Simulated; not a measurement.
# Sr32MgO32: results and run times by method

The system is a supercell of composition Sr32MgO32 with a charge of −1 per cell. A run at the HSE06 level (65 atoms, 1×1×1 shifted k mesh) needed 31 s, on one NVIDIA GB200 GPU and 8 threads of an Arm Neoverse V2. Every run below took under a minute.

Cell: 65 atoms, edges of 10.245 Å, angles of 90°, 16.55 Å³ per atom. Single point with forces, populations and analysis of states, run with an electronic-structure code. Settings: plane waves to 420 eV with PAW; a 1×1×1 shifted k mesh; spin-polarised; symmetry off; total moment held. HSE06 took 31 s on one NVIDIA GB200 GPU and 8 threads of an Arm Neoverse V2. Result: gap 0.26 eV, largest force 0.176 eV/Å, net moment 1.00 μB.

At one k point in this cell, the results of HSE06 may be off.

Starting cell: 65 atoms, edges of 10.245 Å, angles of 90°, 16.55 Å³ per atom. Its atoms' positions may differ from those above. Relaxation of the atoms, computed with an electronic-structure code. Further output: populations. Settings: plane waves to 420 eV with PAW; a 1×1×1 shifted k mesh; spin-polarised; symmetry off. PBEsol took 10 s on one NVIDIA GB300 GPU and 8 threads of an Arm Neoverse V2. Result: gap 0.06 eV, net moment 2.89 μB.

The HSE06 run was launched with `dft run in.yaml --threads 8 --pin off --max-ram 118750MiB --runs-dir r --events-out ev --progress --plain --backend cuda --devices 0, --max-vram 170GiB`.

Each time is the wall time of a single run on a host shared with other jobs, which makes it rough. Other jobs may have used the GPU too. The program was a development build of December 2026, and later builds may differ in speed. With spin, its times can include a search for a lower state. Gaps lie between the cell's highest filled and lowest empty level on the k mesh. Some runs may not have reached the lowest state. The results hold for the settings shown, and need not be converged.
